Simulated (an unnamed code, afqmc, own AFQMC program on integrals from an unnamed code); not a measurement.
# What PBE and CCSDTQ cost for SiHBr

SiHBr has 3 atoms, and is taken here as neutral and with spin multiplicity 3, which need not be its ground state. A run at the CCSDTQ/cc-pVDZ level (50 basis functions) needed 46 s in the unnamed code, on one NVIDIA H100 GPU and 2 threads of an AMD EPYC 7R13 (Zen 3).

Neighbour distances: Br–H 1.42 Å. No bond of normal length joins HBr and Si, which come within 1.87 Å. The geometry need not be a minimum. Single points, computed with the unnamed code.

| Method | Basis | Energy (hartree) | Correlation energy (hartree) | Wall time | Hardware | Notes |
| --- | --- | --- | --- | --- | --- | --- |
| PBE | cc-pVDZ (50 functions) | −2863.55555 | – | 7.5 s | 1 thread, AMD EPYC 7R13 (Zen 3) | unrestricted |
| B97M-V | cc-pVDZ (50 functions) | −2863.54736 | – | 29 s | 1 thread, AMD EPYC 7R13 (Zen 3) | unrestricted |
| r²SCAN | cc-pVDZ (50 functions) | −2864.04678 | – | 17 s | 1 thread, AMD EPYC 7R13 (Zen 3) | unrestricted |
| HF | cc-pVDZ (50 functions) | −2861.79553 | – | 2.6 s | 1 thread, AMD EPYC 7R13 (Zen 3) | unrestricted |
| B3LYP | cc-pVDZ (50 functions) | −2864.14019 | – | 6.0 s | 1 thread, AMD EPYC 7R13 (Zen 3) | unrestricted |
| PBE0 | cc-pVDZ (50 functions) | −2863.67159 | – | 3.6 s | 1 thread, AMD EPYC 7R13 (Zen 3) | unrestricted |
| ωB97M-V | cc-pVDZ (50 functions) | −2863.92037 | – | 9.5 s | 1 thread, AMD EPYC 7R13 (Zen 3) | unrestricted |
| B2PLYP | cc-pVDZ (50 functions) | −2863.53074 | – | 3.9 s | 1 thread, AMD EPYC 7R13 (Zen 3) | 19 frozen orbitals; unrestricted |
| RPA@PBE | cc-pVDZ (50 functions) | −2862.11160 | −0.33630 | 13 s | 1 thread, AMD EPYC 7R13 (Zen 3) | 19 frozen orbitals; unrestricted |
| MRCISD+Q(4,4) | cc-pVDZ (50 functions) | −2862.01344 | – | 8.0 s | 1 thread, AMD EPYC 7R13 (Zen 3) | frozen core; restricted open-shell |
| CCSD(T) | cc-pVDZ (50 functions) | −2862.01220 | −0.21667 | 6.5 s | 1 thread, AMD EPYC 7R13 (Zen 3) | 19 frozen orbitals; unrestricted |
| CCSD(T) | cc-pVTZ (91 functions) | −2862.16898 | −0.28824 | 24 s | 1 thread, AMD EPYC 7R13 (Zen 3) | 19 frozen orbitals; unrestricted |
| CCSDT(Q) | cc-pVDZ (50 functions) | −2862.01328 | −0.21775 | 16 s | 1 thread, AMD EPYC 7R13 (Zen 3) | 19 frozen orbitals; unrestricted |
| CCSDTQ | cc-pVDZ (50 functions) | −2862.01330 | −0.22235 | 46 s | 1 × NVIDIA H100 + 2 threads, AMD EPYC 7R13 (Zen 3) | 19 frozen orbitals; restricted open-shell |

No ratio to PBE/cc-pVDZ is drawn for the higher levels, because of different hardware or settings or searches for a lower state. CCSDT(Q)/cc-pVDZ lies 1.08 millihartree below CCSD(T)/cc-pVDZ. A busy host probably lengthened the run of CCSD(T)/cc-pVDZ.

The geometry is the same as above. Single point, run with afqmc (an in-house AFQMC program). Settings: cc-pVTZ (91 functions); unrestricted; 12 correlated electrons; integrals made beforehand. AFQMC/CISD (phaseless, with the CISD trial state; statistical error 0.17 millihartree) result: energy −2862.16990 hartree.

A busy host probably lengthened the run of AFQMC/CISD.

The CCSDTQ/cc-pVDZ run was launched with `dft run in.yaml --threads 2 --pin off --events-out ev --progress --plain --max-ram 16896MiB --backend cuda --devices 0, --max-vram 18GiB`.

Times are wall-clock times, each measured once on a host shared with other jobs, which makes it rough. Other jobs may have used the GPU too. The times of the unnamed code are those of a development build of December 2026. Unless noted, its times include a search for a lower state from other starts. Results belong to these settings; their convergence is not shown here.
